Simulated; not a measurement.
# C4H5F3O at 2 levels of theory: results, times and hardware

C4H5F3O (SMILES FC(F)C1COC1F) has 13 atoms, and is taken here as neutral and with spin multiplicity 1. A run at the r²SCAN-D4/def2-SVP level (137 basis functions) took 1.6 s, on 4 threads of an Arm Neoverse V2. Every run below took under ten seconds.

Neighbour distances: C–F 1.35 to 1.37 Å, C–O 1.39 to 1.44 Å, C–C 1.52 to 1.54 Å, C–H 1.09 to 1.10 Å. Single points, run with an electronic-structure code. Each one ran with 4 threads of an Arm Neoverse V2.
- r²SCAN-D4 (def2-SVP, 137 functions; no search from other starts): 1.6 s; energy −529.49339 hartree
- HF (STO-3G, 45 functions): 0.16 s; energy −520.47617 hartree

No ratio is drawn from the two times, since the runs differ in settings.

The r²SCAN-D4/def2-SVP run was launched with `dft run input.yaml --threads 4 --pin off --max-ram 7830MiB --events-out events.jsonl --progress --plain --runs-dir runs`.

Times are wall-clock times, each measured once on a host shared with other jobs, which makes it rough. The times of the program are those of a development build of December 2026. Unless noted, its times include a search for a lower state from other starts. Results belong to these settings; their convergence is not shown here.
